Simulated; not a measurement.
# The cost of calculations on C2H4ClGaO

C2H4ClGaO has 9 atoms, and is taken here as neutral and with spin multiplicity 1. A geometry optimisation at the PBE0-D4/def2-TZVP level (202 basis functions) finished in 1.9 min, on 4 threads of an Intel Xeon at 2.8 GHz.

Neighbour distances at the start include: Ga–Cl 2.43 Å, Ga–C 2.01 Å, C–Cl 1.80 Å, C–O 1.33 Å. Geometry optimisations, computed with an electronic-structure code.
- HF (def2-SVP, 112 functions): 41 s on 2 threads of an Intel Xeon Platinum 8488C (Sapphire Rapids); energy −2535.12096 hartree, dipole 1.57 D
- PBE0-D4 (def2-TZVP, 202 functions): 1.9 min on 4 threads of an Intel Xeon at 2.8 GHz; energy −2538.36151 hartree, dipole 1.72 D

No cost ratio is given, since the runs differ in hardware and settings.

The PBE0-D4/def2-TZVP run was launched with `dft run in.yaml --threads 4 --pin off --events-out ev --progress --plain --max-ram 10444MiB`.

Times are wall-clock times, each measured once on a host shared with other jobs, which makes it rough. The program was a development build of December 2026, and later builds may differ in speed. Unless noted, its times include a search for a lower state from other starts. Results belong to these settings; their convergence is not shown here.
